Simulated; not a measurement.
# Timings for C3H6F4Si: r²SCAN, CCSD(T) and more

C3H6F4Si (SMILES C[Si](C)(F)C(F)(F)F) has 14 atoms, and is taken here as neutral and with spin multiplicity 1. A run at the CCSD(T)/def2-SVP level (146 basis functions) needed 52 s, on 2 threads of an Intel Xeon Platinum 8488C (Sapphire Rapids).

Neighbour distances: Si–F 1.63 Å, Si–C 1.86 to 1.93 Å, C–F 1.35 to 1.36 Å, C–H 1.10 Å. Single points, computed with an electronic-structure code. Hardware for each run: 2 threads of an Intel Xeon Platinum 8488C (Sapphire Rapids).

| Method | Basis | Energy (hartree) | Correlation energy (hartree) | Wall time | Notes |
| --- | --- | --- | --- | --- | --- |
| MP2 | def2-TZVPP (343 functions) | −805.74767 | −1.62216 | 12 s | 12 frozen orbitals |
| CCSD(T) | def2-SVP (146 functions) | −804.70643 | −1.32558 | 52 s | 12 frozen orbitals |

No cost ratio is given, since the runs differ in settings.

Another geometry was used too. Neighbour distances: Si–F 1.62 Å, Si–C 1.89 to 1.96 Å, C–F 1.35 Å, C–H 1.09 Å. Single point, computed with an electronic-structure code. Settings: def2-SVP (146 functions); no search from other starts. r²SCAN-D4 took 1.8 s on 2 threads of an Intel Xeon 6975P-C (Granite Rapids). Result: energy −806.14119 hartree, HOMO–LUMO gap 8.01 eV.

The CCSD(T)/def2-SVP run was launched with `dft run input.yaml --threads 2 --pin off --max-ram 5220MiB --events-out events.jsonl --progress --plain --runs-dir runs`.

Each time is the wall time of a single run on a shared host, where other jobs can slow it. The times of the program are those of a development build of December 2026. Unless noted, its times include a search for a lower state from other starts. Results belong to these settings; their convergence is not shown here.
